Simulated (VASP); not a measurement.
What PBE and r²SCAN cost for Ga2Sn

The system is a crystal of composition Ga2Sn. A run at the r²SCAN level (6 atoms, 8×8×5 k mesh) finished in 22 min in VASP, with 1 MPI rank on an Intel Xeon Platinum 8488C (Sapphire Rapids).

Cell: 6 atoms, space group P6_3/mmc, edges of 5.020, 5.020 and 6.601 Å, angles of 90°, 90° and 60°, 24.01 Å³ per atom. Single points with forces and stress, run with VASP 6.6.1. Settings: plane waves to 520 eV with PAW (Ga_d, Sn_d); no spin polarisation.

Method  k mesh  Gap (eV)  Pressure (GPa)  Wall time  Hardware                                                 Notes
PBE     4×4×3   none      −1.4            3.1 min    1 MPI rank, virtual AMD Turin
r²SCAN  8×8×5   none      −3.5            22 min     1 MPI rank, Intel Xeon Platinum 8488C (Sapphire Rapids)  also fields on a grid

No ratio is drawn from the two times, since the runs differ in hardware and settings. The time of r²SCAN includes a first step with PBE, which took 5.3 min. A busy host probably lengthened the run of PBE.

Each step of the r²SCAN run was launched with:
    mpirun -np 1 vasp_std > vasp.out

Times are wall-clock times, each measured once on a host shared with other jobs, which makes it rough. Results belong to these settings; their convergence is not shown here.
